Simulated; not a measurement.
# Si27C26Sb: results and run times by method

The system is a supercell of composition Si27C26Sb. A run at the HSE06 level (54 atoms, 1×1×1 shifted k mesh) took 31 s, on one NVIDIA H100 GPU and 2 threads of an AMD EPYC 7R13 (Zen 3), building on an earlier run. Every run below took under a minute.

Cell: 54 atoms, edges of 9.291 Å, angles of 60°, 10.50 Å³ per atom. Single points with forces, run with an electronic-structure code. Settings: spin-polarised; total moment held. Hardware for each run: one NVIDIA H100 GPU and 2 threads of an AMD EPYC 7R13 (Zen 3).
- r²SCAN (plane waves to 500 eV with PAW (an earlier set); 2×2×2 shifted mesh): 5.4 s; no gap, largest force 0.305 eV/Å, net moment 1.00 μB
- HSE06 (plane waves to 420 eV with PAW (an earlier set); 1×1×1 shifted mesh; started from an earlier run; also populations, field gradients and analysis of states): 31 s; largest force 0.479 eV/Å

No ratio is drawn from the two times, since the runs differ in settings. At one k point in this cell, the results of HSE06 may be off.

Times are wall-clock times, each measured once on a host shared with other jobs, which makes it rough. Other jobs may have used the GPU too. The program was a development build of December 2026, and later builds may differ in speed. With spin, its times can include a search for a lower state. The 1×1×1 mesh is coarse, and a denser one would cost more. Results belong to these settings; their convergence is not shown here.
